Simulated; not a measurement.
# The cost of calculations on InH2BrCl2

InH2BrCl2 has 6 atoms, and is taken here as neutral and with spin multiplicity 1. A run at the CCSD(T)/def2-TZVPP level (210 basis functions) took 29 s, on 8 threads of an AMD EPYC 7R43 (Zen 3). Every run below took under a minute.

Neighbour distances: In–Br 2.78 Å, In–Cl 2.30 Å, In–H 1.85 to 2.11 Å, Br–H 1.66 Å. The geometry comes from a search for a transition state. Single points, computed with an electronic-structure code. Settings: core potential. Each one ran with 8 threads of an AMD EPYC 7R43 (Zen 3).

| Method | Basis | Energy (hartree) | Correlation energy (hartree) | HOMO–LUMO gap (eV) | Wall time | Notes |
| --- | --- | --- | --- | --- | --- | --- |
| BLYP-D4 | def2-TZVPP (210 functions) | −3685.98288 | – | – | 1.5 s |  |
| PBE-D4 | def2-TZVPP (210 functions) | −3685.24606 | – | – | 1.6 s |  |
| B97M-V | def2-TZVPP (210 functions) | −3685.30778 | – | – | 4.7 s |  |
| r²SCAN-D4 | def2-TZVPP (210 functions) | −3686.00377 | – | – | 3.2 s |  |
| B3LYP-D4 | def2-TZVPP (210 functions) | −3686.13610 | – | – | 2.3 s |  |
| PBE0-D4 | def2-TZVPP (210 functions) | −3685.40656 | – | 5.92 | 2.6 s |  |
| ωB97M-V | def2-TZVPP (210 functions) | −3685.75119 | – | – | 6.0 s |  |
| B2PLYP | def2-TZVPP (210 functions) | −3685.13924 | – | – | 4.2 s | 23 frozen orbitals |
| MP2 | def2-QZVPP (371 functions) | −3683.47811 | −1.51412 | – | 11 s | 23 frozen orbitals |
| RPA@PBE | def2-TZVPP (210 functions) | −3683.30016 | −1.48118 | – | 3.7 s | 23 frozen orbitals |
| CCSD(T) | def2-TZVPP (210 functions) | −3682.92309 | −1.03563 | – | 29 s | 23 frozen orbitals |

At the same numerical settings on the same kind of machine, B2PLYP/def2-TZVPP took about 2.7 times as long as PBE-D4/def2-TZVPP, RPA@PBE/def2-TZVPP about 2.3 times and CCSD(T)/def2-TZVPP about 18 times. No ratio to PBE-D4/def2-TZVPP is drawn for MP2/def2-QZVPP, since the runs differ in settings.

The CCSD(T)/def2-TZVPP run was launched with `dft run in.yaml --threads 8 --pin off --events-out ev --progress --plain --max-ram 19148MiB`.

Each time is the wall time of a single run on a host shared with other jobs, which makes it rough. The program was a development build of December 2026, and later builds may differ in speed. Unless noted, its times include a search for a lower state from other starts. The results hold for the settings shown, and need not be converged.
